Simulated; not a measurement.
# The cost of calculations on HS

HS has 2 atoms, and is taken here with a charge of −1 and with spin multiplicity 3, which need not be its ground state. A run at the CCSDT(Q)/aug-cc-pVDZ level (36 basis functions) took 31 s, on 1 thread of an Intel Xeon at 2.5 GHz.

No bond of normal length joins S and H, which come within 1.95 Å. Single points, run with an electronic-structure code. Each one ran with 1 thread of an Intel Xeon at 2.5 GHz.

| Method | Basis | Energy (hartree) | Correlation energy (hartree) | Wall time | Notes |
| --- | --- | --- | --- | --- | --- |
| PBE | aug-cc-pVDZ (36 functions) | −398.53943 | – | 5.5 s | unrestricted |
| B97M-V | aug-cc-pVDZ (36 functions) | −398.61092 | – | 6.5 s | unrestricted |
| r²SCAN | aug-cc-pVDZ (36 functions) | −398.68416 | – | 5.5 s | unrestricted; also forces |
| HF | aug-cc-pVDZ (36 functions) | −398.03160 | – | 4.0 s | unrestricted |
| B3LYP | aug-cc-pVDZ (36 functions) | −398.73518 | – | 2.3 s | unrestricted |
| BHLYP | aug-cc-pVDZ (36 functions) | −398.70725 | – | 2.3 s | unrestricted |
| ωB97M-V | aug-cc-pVDZ (36 functions) | −398.67893 | – | 8.5 s | unrestricted; also forces |
| B2PLYP | aug-cc-pVDZ (36 functions) | −398.57036 | – | 3.4 s | 5 frozen orbitals; unrestricted |
| MP2 | aug-cc-pVDZ (36 functions) | −398.16551 | −0.13391 | 4.2 s | 5 frozen orbitals; unrestricted; also forces |
| RPA@PBE | aug-cc-pVDZ (36 functions) | −398.28023 | −0.26025 | 7.0 s | 5 frozen orbitals; unrestricted |
| FIC-NEVPT4(SD)(6,6) | aug-cc-pVDZ (36 functions) | −399.15263 | – | 11 s | frozen core; restricted open-shell; scalar-relativistic |
| CCSD(T) | aug-cc-pVDZ (36 functions) | −398.19405 | −0.16245 | 22 s | 5 frozen orbitals; unrestricted; also forces |
| CCSDT | def2-SVPD (35 functions) | −399.02586 | −0.15897 | 16 s | 5 frozen orbitals; unrestricted; scalar-relativistic |
| CCSDT(Q) | aug-cc-pVDZ (36 functions) | −398.19536 | −0.16376 | 31 s | 5 frozen orbitals; unrestricted |

No ratio to PBE/aug-cc-pVDZ is drawn for the higher levels, because of different settings or searches for a lower state. The highest filled level lies above zero in at least one run, where the extra charge is then held only by the finite basis. CCSDT(Q)/aug-cc-pVDZ lies 1.31 millihartree below CCSD(T)/aug-cc-pVDZ. A busy host probably lengthened these runs.

The CCSDT(Q)/aug-cc-pVDZ run was launched with `dft run in.yaml --threads 1 --pin off --events-out ev --progress --plain --max-ram 2393MiB`.

Each time is the wall time of a single run on a shared host, where other jobs can slow it. The program was a development build of December 2026, and later builds may differ in speed. Unless noted, its times include a search for a lower state from other starts. The results hold for the settings shown, and need not be converged.
